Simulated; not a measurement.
# SiHS2: results and run times by method

SiHS2 (SMILES S=[SiH][S-]) has 4 atoms, and is taken here with a charge of −1 and with spin multiplicity 1. A run at the CCSD(T)/def2-TZVPPD level (167 basis functions) took 17 s, on 2 threads of an Arm Neoverse V1. Every run below took under a minute.

Neighbour distances: Si–S 1.99 Å, Si–H 1.50 Å. Single points, computed with an electronic-structure code. Settings: def2-TZVPPD (167 functions). Each run used 2 threads of an Arm Neoverse V1.

| Method | Energy (hartree) | Correlation energy (hartree) | HOMO–LUMO gap (eV) | Wall time | Notes |
| --- | --- | --- | --- | --- | --- |
| PBE-D4 | −1086.17287 | – | – | 1.5 s |  |
| r²SCAN-D4 | −1086.57824 | – | – | 3.7 s |  |
| B3LYP-D4 | −1086.71814 | – | – | 2.8 s |  |
| PBE0-D4 | −1086.25976 | – | 5.13 | 2.5 s |  |
| ωB97M-V | −1086.59439 | – | – | 7.5 s |  |
| CCSD(T) | −1085.26147 | −0.52706 | – | 17 s | 15 frozen orbitals |

At the same numerical settings on the same kind of machine, r²SCAN-D4 took about 2.4 times as long as PBE-D4, ωB97M-V about 5.0 times and CCSD(T) about 11 times.

The CCSD(T) run was launched with `dft run in.yaml --threads 2 --pin off --events-out ev --progress --plain --max-ram 4352MiB`.

Each time is the wall time of a single run on a shared host, where other jobs can slow it. The program was a development build of December 2026, and later builds may differ in speed. Unless noted, its times include a search for a lower state from other starts. Results belong to these settings; their convergence is not shown here.
